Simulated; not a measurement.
# The cost of calculations on C6H7N

C6H7N (SMILES C=C1C=NC(=C)C1) has 14 atoms, and is taken here as neutral and with spin multiplicity 1. A run at the r²SCAN-D4/def2-SVP level (133 basis functions) needed 1.7 s, on 4 threads of an Arm Neoverse V1. Every run below took under ten seconds.

Neighbour distances: C–N 1.28 to 1.39 Å, C–C 1.33 to 1.52 Å, C–H 1.07 to 1.09 Å. Single points, computed with an electronic-structure code. Hardware for each run: 4 threads of an Arm Neoverse V1.

| Method | Basis | Energy (hartree) | Wall time | Notes |
| --- | --- | --- | --- | --- |
| r²SCAN-D4 | def2-SVP (133 functions) | −287.16634 | 1.7 s | no search from other starts |
| HF | STO-3G (42 functions) | −282.15569 | 0.16 s |  |

No ratio is drawn from the two times, since the runs differ in settings.

The r²SCAN-D4/def2-SVP run was launched with `dft run input.yaml --threads 4 --pin off --max-ram 8700MiB --events-out events.jsonl --progress --plain --runs-dir runs`.

Each time is the wall time of a single run on a shared host, where other jobs can slow it. The times of the program are those of a development build of December 2026. Unless noted, its times include a search for a lower state from other starts. The results hold for the settings shown, and need not be converged.
